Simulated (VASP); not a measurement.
# How long does r²SCAN take for In?

The system is a crystal of composition In. A run at the r²SCAN level (2 atoms, 6×6×6 k mesh) needed 90 s in VASP, with 1 MPI rank on an Intel Xeon Platinum 8259CL (Cascade Lake).

Cell: 2 atoms, space group Fd-3m, edges of 4.402 Å, angles of 60°, 30.15 Å³ per atom. Single points, computed with VASP 6.6.1. Settings: plane waves to 520 eV with PAW (In_d); a 6×6×6 k mesh; no spin polarisation.
- PBE: 11 s with 1 MPI rank on an AMD EPYC 9R45 (Zen 5); no gap, pressure 9.3 GPa
- PBEsol: 17 s with 1 MPI rank on an Intel Xeon Platinum 8559C (Emerald Rapids); no gap, pressure 6.5 GPa
- r²SCAN: 90 s with 1 MPI rank on an Intel Xeon Platinum 8259CL (Cascade Lake); no gap, pressure 7.9 GPa

No ratio to PBE is drawn for r²SCAN, since the runs differ in hardware. The time of r²SCAN includes a first step with PBE, which took 16 s.

Starting cell: 2 atoms, space group Fd-3m, edges of 4.582 Å, angles of 60°, 34.01 Å³ per atom. Relaxation of cell and atoms, run with VASP 6.6.1. Settings: plane waves to 550 eV with PAW (In_d); a 6×6×6 k mesh; no spin polarisation. r²SCAN took 6.5 min with 1 MPI rank on an AMD EPYC 9R45 (Zen 5). Result: relaxed volume 36.56 Å³/atom, no gap.

The time of r²SCAN includes a first relaxation with PBE, which took 81 s.

Each step of the r²SCAN (single point) run was launched with `mpirun -np 1 vasp_std > vasp.out`.

Each time is the wall time of a single run on a shared host, where other jobs can slow it. Results belong to these settings; their convergence is not shown here.
